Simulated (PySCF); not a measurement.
# C3H10OSi2: results and run times by method

C3H10OSi2 (SMILES C[SiH](O)C=C[SiH3]) has 16 atoms, and is taken here as neutral and with spin multiplicity 1. An NMR calculation at the PBE0/IGLO-II level (218 basis functions) needed 22 s in PySCF, on 1 thread of an Intel Xeon Platinum 8488C (Sapphire Rapids).

Neighbour distances include: Si–O 1.63 Å, Si–C 1.88 to 1.89 Å, C–C 1.33 Å, Si–H 1.46 to 1.47 Å. NMR calculations, computed with PySCF 2.14.0 (with in-house routines). Settings: density fitting. Hardware for each run: 1 thread of an Intel Xeon Platinum 8488C (Sapphire Rapids).

| Method | Basis | Mean C shielding (ppm) | Mean H shielding (ppm) | HOMO–LUMO gap (eV) | Wall time |
| --- | --- | --- | --- | --- | --- |
| PBE | pcSseg-1 (166 functions) | 79.6 | 28.22 | 5.02 | 25 s |
| PBE0 | IGLO-II (218 functions) | 85.4 | 28.61 | 7.13 | 22 s |

No ratio is drawn from the two times, since the runs differ in settings.

Times are wall-clock times, each measured once on a host shared with other jobs, which makes it rough. The results hold for the settings shown, and need not be converged.
